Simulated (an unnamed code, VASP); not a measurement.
# How long does G₀W₀+BSE@PBE take for AgCl?

The system is a crystal of composition AgCl. A run at the G₀W₀+BSE@PBE level (2 atoms, 4×4×4 k mesh) took 83 s in VASP, with 1 MPI rank on an Intel Xeon 6975P-C (Granite Rapids).

Cell: 2 atoms, space group Fm-3m, edges of 3.868 Å, angles of 60°, 20.46 Å³ per atom. Single points, computed with VASP 6.6.1. Settings: no spin polarisation.

| Method | Basis | k mesh | Gap (eV) | Lowest direct exciton (eV) | Pressure (GPa) | Correlation energy (eV/atom) | Wall time | Hardware | Notes |
| --- | --- | --- | --- | --- | --- | --- | --- | --- | --- |
| LDA | PAW (Ag, Cl), 520 eV | 5×5×5 | 0.80 | – | −3.7 | – | 6.2 s | 1 MPI rank, Intel Xeon Platinum 8488C (Sapphire Rapids) |  |
| PBE | PAW (Ag, Cl), 520 eV | 5×5×5 | 1.06 | – | 3.8 | – | 10 s | 1 MPI rank, Intel Xeon Platinum 8488C (Sapphire Rapids) |  |
| r²SCAN | PAW (Ag, Cl), 520 eV | 5×5×5 | 1.58 | – | 2.3 | – | 28 s | 1 MPI rank, Intel Xeon Platinum 8488C (Sapphire Rapids) |  |
| B3LYP | PAW (Ag, Cl), 400 eV | 4×4×4 | 2.76 | – | 6.5 | – | 3.6 min | 1 MPI rank, Intel Xeon (Emerald Rapids) |  |
| HSE06 | PAW (Ag, Cl), 520 eV | 5×5×5 | 2.54 | – | 3.5 | – | 9.3 min | 1 MPI rank, Intel Xeon Platinum 8488C (Sapphire Rapids) | also fields on a grid |
| HSE06 | PAW (Ag, Cl), 400 eV | 8×8×8 | 2.38 | – | 3.2 | – | 71 min | 1 MPI rank, AMD EPYC (Zen 5) | also fields on a grid |
| PBE0 | PAW (Ag, Cl), 520 eV | 5×5×5 | 3.26 | – | 3.3 | – | 13 min | 1 MPI rank, Intel Xeon Platinum 8488C (Sapphire Rapids) |  |
| RPA@PBE | PAW (Ag_GW, Cl_GW), 300 eV | 3×3×3 | – | – | – | −12.332 | 2.1 min | 4 MPI ranks, Intel Xeon Platinum 8259CL (Cascade Lake) | response to 200 eV, extrapolated |
| G₀W₀@PBE | PAW (Ag_GW, Cl_GW), 300 eV | 2×2×2 | 2.12 | – | – | – | 20 s | 4 MPI ranks, Intel Xeon Platinum 8259CL (Cascade Lake) | 520 bands; screening to 200 eV; PRECFOCK = Fast |
| G₀W₀@PBE0 | PAW (Ag_GW, Cl_GW), 300 eV | 4×4×4 | 3.29 | – | – | – | 2.0 min | 4 MPI ranks, AMD EPYC 9R45 (Zen 5) | 200 bands; screening to 160 eV; PRECFOCK = Fast |
| evGW₀@PBE | PAW (Ag_GW, Cl_GW), 500 eV | 4×4×4 | 2.73 | – | – | – | 8.6 min | 4 MPI ranks, AMD EPYC 7R13 (Zen 3) | 271 bands; screening to 200 eV; 4 iterations; PRECFOCK = Fast |
| G₀W₀+BSE@PBE | PAW (Ag_GW, Cl_GW), 500 eV | 4×4×4 | 2.24 | 3.91 | – | – | 83 s | 1 MPI rank, Intel Xeon 6975P-C (Granite Rapids) | 101 bands; screening to 100 eV; BSE over 4 filled and 6 empty bands; PRECFOCK = Fast in GW |

With matching settings and hardware, r²SCAN took about 2.7 times as long as PBE. No ratio to PBE is drawn for the other higher levels, since the runs differ in hardware or settings. The gap is 1.48 eV wider with HSE06 (5×5×5 mesh) than with PBE. The 2.12 eV of G₀W₀@PBE is a quasiparticle gap; its starting point has 0.79 eV. The exciton of G₀W₀+BSE@PBE is to be compared with that run's direct quasiparticle gap of 4.46 eV. The times of r²SCAN, B3LYP, HSE06 (5×5×5 mesh), HSE06 (8×8×8 mesh) and PBE0 include a first step with PBE, which took 6.1 s, 8.4 s, 16 s, 11 s and 5.4 s. Of the 83 s for G₀W₀+BSE@PBE, the GW step itself took 54 s and the BSE step took 12 s.

Starting cell: 2 atoms, space group Fm-3m, edges of 3.922 Å, angles of 60°, 21.33 Å³ per atom. Relaxations of cell and atoms, computed with the unnamed code. Settings: no spin polarisation.

| Method | Basis | k mesh | Relaxed volume (Å³/atom) | Gap (eV) | Notes |
| --- | --- | --- | --- | --- | --- |
| PBE | PAW, 420 eV | 8×8×8 | 22.09 | 0.92 | also fields on a grid |
| r²SCAN | PAW (an earlier set), 500 eV | 8×8×8 | 21.33 | 1.47 |  |
| HSE06 | PAW, 420 eV | 6×6×6 | 22.02 | 2.43 |  |

No ratio to PBE is drawn for r²SCAN or HSE06, since the runs differ in hardware and settings.

Each step of the G₀W₀+BSE@PBE run was launched with `mpirun -np 1 vasp_std > vasp.out`.

Each time is the wall time of a single run on a host shared with other jobs, which makes it rough. The unnamed code was a development build of December 2026. Gaps are read on the k mesh, which can miss the band edges. The 2×2×2 mesh is coarse, and a denser one would cost more. The results hold for the settings shown, and need not be converged.
